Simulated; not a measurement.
# The cost of calculations on C3H10GeSi

C3H10GeSi (SMILES C=C[CH]([SiH3])[GeH3]) has 15 atoms, and is taken here as neutral and with spin multiplicity 1. A run at the r²SCAN-D4/def2-SVP level (142 basis functions) finished in 2.6 s, on 4 threads of an Arm Neoverse V1. Every run below took under ten seconds.

Neighbour distances include: Ge–C 1.98 Å, Si–C 1.91 Å, C–C 1.32 to 1.48 Å, Ge–H 1.50 Å. Single points, computed with an electronic-structure code. Each run used 4 threads of an Arm Neoverse V1.
- r²SCAN-D4 (def2-SVP, 142 functions; no search from other starts): 2.6 s; energy −2486.24136 hartree
- HF (STO-3G, 52 functions): 0.35 s; energy −2455.38134 hartree

No ratio is drawn from the two times, since the runs differ in settings.

The r²SCAN-D4/def2-SVP run was launched with `dft run input.yaml --threads 4 --pin off --max-ram 7830MiB --events-out events.jsonl --progress --plain --runs-dir runs`.

Each time is the wall time of a single run on a host shared with other jobs, which makes it rough. The program was a development build of December 2026, and later builds may differ in speed. Unless noted, its times include a search for a lower state from other starts. The results hold for the settings shown, and need not be converged.
